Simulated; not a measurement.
# What PBE and RPA@PBE cost for Ru3H4

Ru3H4 has 7 atoms, and is taken here as neutral and with spin multiplicity 1. A run at the RPA@PBE/def2-TZVP level (144 basis functions) took 12 s, on 4 threads of an Arm Neoverse V1, building on an earlier run. Every run below took under a minute.

Neighbour distances: Ru–Ru 2.27 to 2.49 Å, Ru–H 1.56 to 1.79 Å. Single points, run with an electronic-structure code. Settings: def2-TZVP (144 functions); no search from other starts; core potential; started from an earlier run. Each one ran with 4 threads of an Arm Neoverse V1.

| Method | Energy (hartree) | Correlation energy (hartree) | HOMO–LUMO gap (eV) | Dipole (D) | Wall time | Notes |
| --- | --- | --- | --- | --- | --- | --- |
| PBE-D4 | −287.14023 | – | 0.13 | 2.35 | 2.4 s | also forces |
| r²SCAN-D4 | −287.13945 | – | 0.35 | – | 4.3 s |  |
| HF | −284.31486 | – | 7.78 | – | 4.0 s |  |
| PBE0-D4 | −286.92821 | – | 2.18 | – | 2.5 s |  |
| ωB97M-V | −286.62811 | – | 6.56 | – | 38 s |  |
| ωB97X-V | −286.77715 | – | 6.58 | – | 31 s |  |
| B2PLYP | −286.63343 | – | – | – | 6.5 s | no frozen orbitals |
| RPA@PBE | −286.48559 | −2.36001 | – | – | 12 s | no frozen orbitals |

No ratio to PBE-D4 is drawn for the higher levels, since the runs differ in settings.

The RPA@PBE run was launched with `dft run in.yaml --threads 4 --pin off --events-out ev --progress --plain --max-ram 3916MiB`.

Times are wall-clock times, each measured once on a shared host, where other jobs can slow it. The program was a development build of December 2026, and later builds may differ in speed. Results belong to these settings; their convergence is not shown here.
